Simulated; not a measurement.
# C3H8LiSi at 2 levels of theory: results, times and hardware

C3H8LiSi has 13 atoms, and is taken here with a charge of +1 and with spin multiplicity 1. A run at the r²SCAN-D4/def2-SVP level (109 basis functions) took 4.2 s, on 2 threads of an Arm Neoverse N1. Every run below took under ten seconds.

Neighbour distances include: Si–C 1.80 Å, C–C 1.52 to 1.54 Å, Li–C 2.08 to 2.54 Å, Si–H 1.45 to 1.46 Å. Single points, run with an electronic-structure code. Hardware for each run: 2 threads of an Arm Neoverse N1.

| Method | Basis | Energy (hartree) | Wall time | Notes |
| --- | --- | --- | --- | --- |
| r²SCAN-D4 | def2-SVP (109 functions) | −415.59495 | 4.2 s | no search from other starts |
| HF | STO-3G (37 functions) | −409.63014 | 0.30 s |  |

No ratio is drawn from the two times, since the runs differ in settings.

The r²SCAN-D4/def2-SVP run was launched with `dft run input.yaml --threads 2 --pin off --max-ram 4350MiB --events-out events.jsonl --progress --plain --runs-dir runs`.

Each time is the wall time of a single run on a shared host, where other jobs can slow it. The times of the program are those of a development build of December 2026. Unless noted, its times include a search for a lower state from other starts. The results hold for the settings shown, and need not be converged.
